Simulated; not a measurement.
# Timings for Mo16C: LDA, r²SCAN and more

The system is a supercell of composition Mo16C. A run at the r²SCAN level (17 atoms, 3×3×3 k mesh) finished in 7.3 s, on one NVIDIA H100 GPU and 2 threads of an AMD EPYC 7R13 (Zen 3). Every run below took under ten seconds.

Cell: 17 atoms, edges of 6.323 Å, angles of 90°, 14.87 Å³ per atom. Single points with forces, computed with an electronic-structure code. Settings: a 3×3×3 k mesh; no spin polarisation. Each one ran with one NVIDIA H100 GPU and 2 threads of an AMD EPYC 7R13 (Zen 3).

| Method | Basis | Gap (eV) | Largest force (eV/Å) | Wall time |
| --- | --- | --- | --- | --- |
| LDA | PAW (an earlier set), 420 eV | none | 0.096 | 6.4 s |
| PBEsol | PAW (an earlier set), 420 eV | none | 0.050 | 6.3 s |
| r²SCAN | PAW (an earlier set), 500 eV | none | 0.099 | 7.3 s |

No ratio to LDA is drawn for r²SCAN, since the runs differ in settings.

Times are wall-clock times, each measured once on a shared host, where other jobs can slow it. Other jobs may have used the GPU too. The times of the program are those of a development build of December 2026. The results hold for the settings shown, and need not be converged.
